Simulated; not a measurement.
Ge6Si at 6 levels of theory: results, times and hardware

Ge6Si has 7 atoms, and is taken here as neutral and with spin multiplicity 1. A run at the MP2/def2-SVP level (210 basis functions) needed 12 s, on 4 threads of an Intel Xeon Platinum 8175M (Skylake), building on an earlier run.

Neighbour distances: Ge–Ge 2.68 to 2.81 Å, Ge–Si 2.61 to 2.62 Å. Single points, run with an electronic-structure code. Settings: no search from other starts; started from an earlier run. Hardware for each run: 4 threads of an Intel Xeon Platinum 8175M (Skylake).

Method      Basis                      Energy (hartree)  Correlation energy (hartree)  HOMO–LUMO gap (eV)  Dipole (D)  Wall time  Notes
PBE-D4      def2-TZVP (325 functions)  −12749.71350      –                             1.69                0.47        9.5 s      also forces
revPBE-D4   def2-TZVP (325 functions)  −12750.72626      –                             1.71                –           8.0 s
r²SCAN-D4   def2-TZVP (325 functions)  −12751.61019      –                             1.86                –           15 s
PBE0-D4     def2-TZVP (325 functions)  −12750.02147      –                             3.06                –           29 s
r²SCAN0-D4  def2-TZVP (325 functions)  −12751.48159      –                             3.15                –           34 s
MP2         def2-SVP (210 functions)   −12740.98128      −1.48129                      –                   –           12 s       59 frozen orbitals

No ratio to PBE-D4/def2-TZVP is drawn for the higher levels, since the runs differ in settings.

The MP2/def2-SVP run was launched with:
    dft run in.yaml --threads 4 --pin off --events-out ev --progress --plain --max-ram 4787MiB

Times are wall-clock times, each measured once on a shared host, where other jobs can slow it. The program was a development build of December 2026, and later builds may differ in speed. The results hold for the settings shown, and need not be converged.
